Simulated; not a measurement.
# The cost of calculations on C2H8CuNS

C2H8CuNS has 13 atoms, and is taken here as neutral and with spin multiplicity 1. A run at the r²SCAN-D4/def2-SVP level (131 basis functions) took 3.9 s, on 2 threads of an Arm Neoverse V2. Every run below took under ten seconds.

Neighbour distances include: Cu–N 1.74 Å, Cu–C 1.81 Å, C–S 1.97 Å, C–C 1.48 Å. Single points, computed with an electronic-structure code. Hardware for each run: 2 threads of an Arm Neoverse V2.
- r²SCAN-D4 (def2-SVP, 131 functions; no search from other starts): 3.9 s; energy −2173.71706 hartree, HOMO–LUMO gap 1.17 eV
- HF (STO-3G, 50 functions): 3.6 s; energy −2146.35964 hartree

No cost ratio is given, since the runs differ in settings.

The r²SCAN-D4/def2-SVP run was launched with `dft run input.yaml --threads 2 --pin off --max-ram 6090MiB --events-out events.jsonl --progress --plain --runs-dir runs`.

Each time is the wall time of a single run on a host shared with other jobs, which makes it rough. The times of the program are those of a development build of December 2026. Unless noted, its times include a search for a lower state from other starts. Results belong to these settings; their convergence is not shown here.
